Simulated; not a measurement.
# The cost of calculations on CSSb

CSSb (SMILES [C-]1=[Sb][S]1) has 3 atoms, and is taken here with a charge of −1 and with spin multiplicity 1. A run at the CCSD(T)/def2-TZVPPD level (144 basis functions) finished in 36 s, on 1 thread of an Arm Neoverse V2. Every run below took under a minute.

Neighbour distances: Sb–S 2.59 Å, C–Sb 2.07 Å, C–S 1.74 Å. Single points, computed with an electronic-structure code. Each run used 1 thread of an Arm Neoverse V2.

| Method | Basis | Energy (hartree) | Wall time | Notes |
| --- | --- | --- | --- | --- |
| r²SCAN-D4 | def2-SVPD (79 functions) | −676.39506 | 1.6 s | no search from other starts; core potential |
| HF | STO-3G (41 functions) | −6681.68067 | 0.40 s |  |

No cost ratio is given, since the runs differ in settings.

Another geometry was used too. Neighbour distances: Sb–S 2.61 Å, C–Sb 2.15 Å, C–S 1.74 Å. Single point, computed with an electronic-structure code. Settings: def2-TZVPPD (144 functions); core potential. CCSD(T) (10 frozen orbitals) took 36 s on 1 thread of an Arm Neoverse V2. Result: energy −675.32706 hartree, correlation energy −0.71851 hartree.

The CCSD(T)/def2-TZVPPD run was launched with `dft run input.yaml --threads 1 --pin off --max-ram 2610MiB --events-out events.jsonl --progress --plain --runs-dir runs`.

Times are wall-clock times, each measured once on a host shared with other jobs, which makes it rough. The program was a development build of December 2026, and later builds may differ in speed. Unless noted, its times include a search for a lower state from other starts. The results hold for the settings shown, and need not be converged.
